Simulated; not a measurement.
What PBE and CCSD(T) cost for C2H9GeN

C2H9GeN has 13 atoms, and is taken here with a charge of +1 and with spin multiplicity 2. A run at the CCSD(T)/def2-TZVPP level (267 basis functions) needed 11 s, on one NVIDIA H100 GPU and 2 threads of an AMD EPYC 7R13 (Zen 3). Every run below took under a minute.

Neighbour distances include: Ge–N 1.84 Å, C–N 1.45 Å, C–C 1.52 Å, Ge–H 1.54 to 1.55 Å. Single points, run with an electronic-structure code. Settings: unrestricted.

Method     Basis                       Energy (hartree)  Correlation energy (hartree)  Wall time  Hardware                                            Notes
PBE-D4     def2-TZVPP (267 functions)  −2212.61477       –                             11 s       2 threads, AMD EPYC 7R13 (Zen 3)
r²SCAN-D4  def2-TZVPP (267 functions)  −2213.02254       –                             15 s       2 threads, AMD EPYC 7R13 (Zen 3)
B3LYP-D4   def2-TZVPP (267 functions)  −2213.17722       –                             12 s       2 threads, AMD EPYC 7R13 (Zen 3)
PBE0-D4    def2-TZVPP (267 functions)  −2212.68819       –                             13 s       2 threads, AMD EPYC 7R13 (Zen 3)
ωB97M-V    def2-TZVPP (267 functions)  −2212.90504       –                             33 s       2 threads, AMD EPYC 7R13 (Zen 3)
B2PLYP     def2-TZVPP (267 functions)  −2212.61184       –                             33 s       2 threads, AMD EPYC 7R13 (Zen 3)                    12 frozen orbitals
MP2        def2-QZVPP (530 functions)  −2211.68759       −1.07705                      8.0 s      1 × NVIDIA H100 + 2 threads, AMD EPYC 7R13 (Zen 3)  12 frozen orbitals
CCSD(T)    def2-TZVPP (267 functions)  −2211.42382       −0.86263                      11 s       1 × NVIDIA H100 + 2 threads, AMD EPYC 7R13 (Zen 3)  12 frozen orbitals

No ratio to PBE-D4/def2-TZVPP is drawn for the higher levels, because of different hardware or settings or searches for a lower state.

The CCSD(T)/def2-TZVPP run was launched with:
    dft run in.yaml --threads 2 --pin off --events-out ev --progress --plain --max-ram 22528MiB --backend cuda --devices 0, --max-vram 18GiB

Times are wall-clock times, each measured once on a shared host, where other jobs can slow it. Other jobs may have used the GPU too. The program was a development build of December 2026, and later builds may differ in speed. Unless noted, its times include a search for a lower state from other starts. The results hold for the settings shown, and need not be converged.
